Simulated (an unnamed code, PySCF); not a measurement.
# SnS: results and run times by method

SnS has 2 atoms, and is taken here with a charge of +1 and with spin multiplicity 2. A run at the CCSD(T)/def2-QZVPP level (152 basis functions) finished in the unnamed code, on one NVIDIA H100 GPU and 2 threads of an AMD EPYC 7R13 (Zen 3).

Neighbour distances: Sn–S 2.21 Å. Single points, computed with PySCF 2.14.0. Settings: STO-3G (36 functions); unrestricted. Each one ran with 1 thread of an Arm Neoverse V1.

| Method | Energy (hartree) | Correlation energy (hartree) | Wall time | Notes |
| --- | --- | --- | --- | --- |
| PBE | −6358.08213 | – | 16 s |  |
| SVWN5 | −6351.73560 | – | 7.5 s |  |
| r²SCAN | −6359.02925 | – | 14 s |  |
| B3LYP | −6358.85623 | – | 6.0 s |  |
| M06-2X | −6359.07059 | – | 11 s |  |
| PBE0 | −6358.45725 | – | 8.1 s |  |
| B2PLYP | −6358.25462 | – | 9.9 s | 23 frozen orbitals |
| MP2 | −6356.34725 | −0.08521 | 0.99 s | 23 frozen orbitals |
| CISD | −6356.35733 | −0.09529 | 1.1 s | 23 frozen orbitals |
| CCSD(T) | −6356.37425 | −0.11220 | 1.2 s | 23 frozen orbitals |
| CCSDT | −6356.37621 | −0.11416 | 3.6 s | 23 frozen orbitals |

At the same numerical settings on the same kind of machine, PBE0 took about 0.50 times as long as PBE, B2PLYP about 0.61 times and CCSDT about 0.22 times. A ratio under one can come from fewer iterations or a quieter host. No ratio to PBE is drawn for MP2, CISD or CCSD(T), because of a very short run. CCSDT lies 1.96 millihartree below CCSD(T). The T1 diagnostic reaches 0.055, so coupled cluster is less dependable here than usual.

Another geometry was used too. Neighbour distances: Sn–S 2.20 Å. Single points, run with the unnamed code. Settings: unrestricted; core potential.

| Method | Basis | Energy (hartree) | Correlation energy (hartree) | Hardware | Notes |
| --- | --- | --- | --- | --- | --- |
| PBE-D4 | def2-TZVPP (92 functions) | −612.03765 | – | 2 threads, AMD EPYC 7R13 (Zen 3) |  |
| r²SCAN-D4 | def2-TZVPP (92 functions) | −612.25532 | – | 2 threads, AMD EPYC 7R13 (Zen 3) |  |
| ωB97M-V | def2-TZVPP (92 functions) | −612.13873 | – | 2 threads, AMD EPYC 7R13 (Zen 3) |  |
| B2PLYP | def2-TZVPP (92 functions) | −611.87487 | – | 2 threads, AMD EPYC 7R13 (Zen 3) | 9 frozen orbitals |
| CCSD(T) | def2-TZVPP (92 functions) | −611.08679 | −0.44284 | 2 threads, AMD EPYC 7R13 (Zen 3) | 9 frozen orbitals |
| CCSD(T) | def2-QZVPP (152 functions) | −611.29807 | −0.64140 | 1 × NVIDIA H100 + 2 threads, AMD EPYC 7R13 (Zen 3) | 9 frozen orbitals |

No ratio to PBE-D4/def2-TZVPP is drawn for the higher levels, because of different hardware or settings or searches for a lower state. A busy host probably lengthened the run of CCSD(T)/def2-QZVPP.

The CCSD(T)/def2-QZVPP run was launched with `dft run in.yaml --threads 2 --pin off --events-out ev --progress --plain --max-ram 32768MiB --backend cuda --devices 0, --max-vram 18GiB`.

Each time is the wall time of a single run on a shared host, where other jobs can slow it. The unnamed code was a development build of December 2026. Results belong to these settings; their convergence is not shown here.
